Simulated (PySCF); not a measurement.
# What mPW1PW91 and PBE0 cost for C2HNOS

C2HNOS (SMILES N=C=S.[C-]#[O+]) has 6 atoms, and is taken here as neutral and with spin multiplicity 1. An NMR calculation at the PBE0/pcSseg-1 level (97 basis functions) needed 7.0 s in PySCF, on 1 thread of an Intel Xeon 6975P-C (Granite Rapids). Every run below took under ten seconds.

Neighbour distances: C–S 1.57 Å, C–O 1.13 Å, C–N 1.20 Å, N–H 1.01 Å. No bond of normal length joins CHNS and CO, which come within 3.21 Å. NMR calculations, run with PySCF 2.14.0 (with in-house routines). Settings: pcSseg-1 (97 functions); density fitting. Hardware for each run: 1 thread of an Intel Xeon 6975P-C (Granite Rapids).
- PBE0 (also field gradients): 7.0 s; mean C shielding 4.5 ppm, mean H shielding 27.31 ppm, HOMO–LUMO gap 6.50 eV
- mPW1PW91 (continuum solvent, benzene): 4.2 s; mean C shielding 3.7 ppm, mean H shielding 26.83 ppm, HOMO–LUMO gap 6.54 eV

No cost ratio is given, since the runs differ in settings.

Each time is the wall time of a single run on a host shared with other jobs, which makes it rough. The results hold for the settings shown, and need not be converged.
